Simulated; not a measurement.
# Au3O at 4 levels of theory: results, times and hardware

Au3O has 4 atoms, and is taken here as neutral and with spin multiplicity 2. A run at the MP2/def2-TZVP level (151 basis functions) took 40 s, on 4 threads of an Arm Neoverse V2.

Neighbour distances: Au–Au 3.22 Å, Au–O 2.03 Å. Single points, run with an electronic-structure code. Settings: def2-TZVP (151 functions); unrestricted; core potential. Each run used 4 threads of an Arm Neoverse V2.

| Method | Energy (hartree) | Correlation energy (hartree) | Wall time | Notes |
| --- | --- | --- | --- | --- |
| PBE-D4 | −482.46988 | – | 3.5 s | no search from other starts; started from an earlier run |
| r²SCAN-D4 | −482.54562 | – | 9.0 s | no search from other starts; started from an earlier run |
| PBE0-D4 | −482.30081 | – | 4.9 s | no search from other starts; started from an earlier run |
| MP2 | −480.72546 | −1.55625 | 40 s | no frozen orbitals |

No ratio to PBE-D4 is drawn for r²SCAN-D4, PBE0-D4 or MP2, because of different settings or a start from an earlier run.

The MP2 run was launched with `dft run in.yaml --threads 4 --pin off --events-out ev --progress --plain --max-ram 3916MiB`.

Each time is the wall time of a single run on a shared host, where other jobs can slow it. The program was a development build of December 2026, and later builds may differ in speed. Unless noted, its times include a search for a lower state from other starts. Results belong to these settings; their convergence is not shown here.
